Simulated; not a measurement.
# What r²SCAN and CCSD(T) cost for C5H3BrN2

C5H3BrN2 (SMILES C#Cc1cn[nH]c1Br) has 11 atoms, and is taken here as neutral and with spin multiplicity 1. A run at the CCSD(T)/def2-SVP level (145 basis functions) took 1.8 min, on 2 threads of an Intel Xeon at 2.5 GHz (Skylake/Cascade Lake). Every run below took under five minutes.

Neighbour distances include: C–Br 1.87 Å, N–N 1.34 Å, C–N 1.32 to 1.36 Å, C–C 1.21 to 1.43 Å. Single points, computed with an electronic-structure code. Each one ran with 2 threads of an Intel Xeon at 2.5 GHz (Skylake/Cascade Lake).

| Method | Basis | Energy (hartree) | Correlation energy (hartree) | Wall time | Notes |
| --- | --- | --- | --- | --- | --- |
| MP2 | def2-TZVPP (307 functions) | −2873.85315 | −1.44706 | 47 s | 16 frozen orbitals |
| CCSD(T) | def2-SVP (145 functions) | −2873.01786 | −1.26625 | 1.8 min | 16 frozen orbitals |

No ratio is drawn from the two times, since the runs differ in settings.

Another geometry was used too. Neighbour distances include: C–Br 1.87 Å, N–N 1.33 Å, C–N 1.31 to 1.35 Å, C–C 1.20 to 1.41 Å. Single point, run with an electronic-structure code. Settings: def2-SVP (145 functions); no search from other starts. r²SCAN-D4 took 5.7 s on 2 threads of an Intel Xeon at 2.5 GHz (Skylake/Cascade Lake). Result: energy −2875.19080 hartree, HOMO–LUMO gap 4.83 eV.

The CCSD(T)/def2-SVP run was launched with `dft run input.yaml --threads 2 --pin off --max-ram 5220MiB --events-out events.jsonl --progress --plain --runs-dir runs`.

Each time is the wall time of a single run on a host shared with other jobs, which makes it rough. The times of the program are those of a development build of December 2026. Unless noted, its times include a search for a lower state from other starts. The results hold for the settings shown, and need not be converged.
